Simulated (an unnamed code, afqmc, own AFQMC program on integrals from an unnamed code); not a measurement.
# How long does CCSD(T) take for C3H8AlClO?

C3H8AlClO has 14 atoms, and is taken here with a charge of +1 and with spin multiplicity 2. A run at the CCSD(T)/def2-TZVPP level (320 basis functions) needed 37 s in the unnamed code, on one NVIDIA H100 GPU and 1 thread of an AMD EPYC 7R13 (Zen 3).

Neighbour distances include: Al–Cl 2.12 Å, Al–O 1.70 Å, Al–C 1.96 Å, C–C 1.53 Å. The geometry need not be a minimum. Single points, run with the unnamed code. Settings: unrestricted. Each run used one NVIDIA H100 GPU and 1 thread of an AMD EPYC 7R13 (Zen 3).

| Method | Basis | Energy (hartree) | Correlation energy (hartree) | Wall time | Notes |
| --- | --- | --- | --- | --- | --- |
| PBE | def2-TZVP (246 functions) | −896.30407 | – | 5.5 s |  |
| r²SCAN | def2-TZVP (246 functions) | −896.71093 | – | 7.0 s |  |
| B3LYP | def2-TZVP (246 functions) | −896.91509 | – | 5.0 s |  |
| PBE0 | def2-TZVP (246 functions) | −896.37614 | – | 4.2 s |  |
| ωB97M-V | def2-TZVP (246 functions) | −896.73354 | – | 6.0 s |  |
| B2PLYP | def2-TZVP (246 functions) | −896.45215 | – | 4.4 s | 14 frozen orbitals |
| MP2 | def2-QZVPP (608 functions) | −895.55651 | −1.07444 | 13 s | 14 frozen orbitals |
| CCSD(T) | def2-TZVPP (320 functions) | −895.55316 | −1.10046 | 37 s | 14 frozen orbitals |

No ratio to PBE/def2-TZVP is drawn for the higher levels, because of different settings or searches for a lower state.

The geometry is the same as above. Single point, computed with afqmc (an in-house AFQMC program). Settings: def2-SVP (132 functions); unrestricted; 35 correlated electrons; integrals made beforehand. AFQMC/CISD (phaseless, with the CISD trial state; statistical error 0.74 millihartree) result: energy −894.86073 hartree.

The CCSD(T)/def2-TZVPP run was launched with `dft run in.yaml --threads 1 --pin off --events-out ev --progress --plain --max-ram 24576MiB --backend cuda --devices 0, --max-vram 18GiB`.

Times are wall-clock times, each measured once on a host shared with other jobs, which makes it rough. Other jobs may have used the GPU too. The times of the unnamed code are those of a development build of December 2026. Unless noted, its times include a search for a lower state from other starts. Results belong to these settings; their convergence is not shown here.
